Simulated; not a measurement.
# C6H18BN at 3 levels of theory: results, times and hardware

C6H18BN has 26 atoms, and is taken here as neutral and with spin multiplicity 3, which need not be its ground state. A run at the PBE0-D4/def2-TZVP level (356 basis functions) finished in 81 s, on 4 threads of an Arm Neoverse V2. Every run below took under five minutes.

Neighbour distances include: B–N 1.67 Å, C–C 1.54 Å, B–C 1.64 Å, N–H 1.03 Å. Single points, computed with an electronic-structure code. Settings: def2-TZVP (356 functions); unrestricted; no search from other starts. Each run used 4 threads of an Arm Neoverse V2.

| Method | Energy (hartree) | Wall time | Notes |
| --- | --- | --- | --- |
| PBE-D4 | −318.57640 | 14 s | started from an earlier run |
| r²SCAN-D4 | −318.81035 | 51 s | started from an earlier run |
| PBE0-D4 | −318.61560 | 81 s |  |

No ratio to PBE-D4 is drawn for r²SCAN-D4 or PBE0-D4, because of different settings or a start from an earlier run.

The PBE0-D4 run was launched with `dft run in.yaml --threads 4 --pin off --events-out ev --progress --plain --max-ram 4787MiB`.

Each time is the wall time of a single run on a shared host, where other jobs can slow it. The program was a development build of December 2026, and later builds may differ in speed. The results hold for the settings shown, and need not be converged.
